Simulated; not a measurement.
# The cost of calculations on K2H2S2

K2H2S2 has 6 atoms, and is taken here with a charge of −1 and with spin multiplicity 2. A run at the PBE0-D4/def2-TZVPD level (182 basis functions) took 9.0 s, on 4 threads of an Arm Neoverse V1, building on an earlier run. Every run below took under a minute.

Neighbour distances: K–K 4.00 Å, K–S 3.02 Å, S–H 1.35 Å. Single points, computed with an electronic-structure code. Settings: def2-TZVPD (182 functions); unrestricted; no search from other starts; started from an earlier run. Each run used 4 threads of an Arm Neoverse V1.
- PBE-D4: 4.6 s; energy −1996.83343 hartree
- r²SCAN-D4: 13 s; energy −1997.48279 hartree
- PBE0-D4: 9.0 s; energy −1996.99264 hartree

No ratio to PBE-D4 is drawn for r²SCAN-D4 or PBE0-D4, because of a start from an earlier run. The highest filled level lies above zero in at least one run, where the extra charge is then held only by the finite basis.

The PBE0-D4 run was launched with `dft run in.yaml --threads 4 --pin off --events-out ev --progress --plain --max-ram 3916MiB`.

Each time is the wall time of a single run on a shared host, where other jobs can slow it. The program was a development build of December 2026, and later builds may differ in speed. The results hold for the settings shown, and need not be converged.
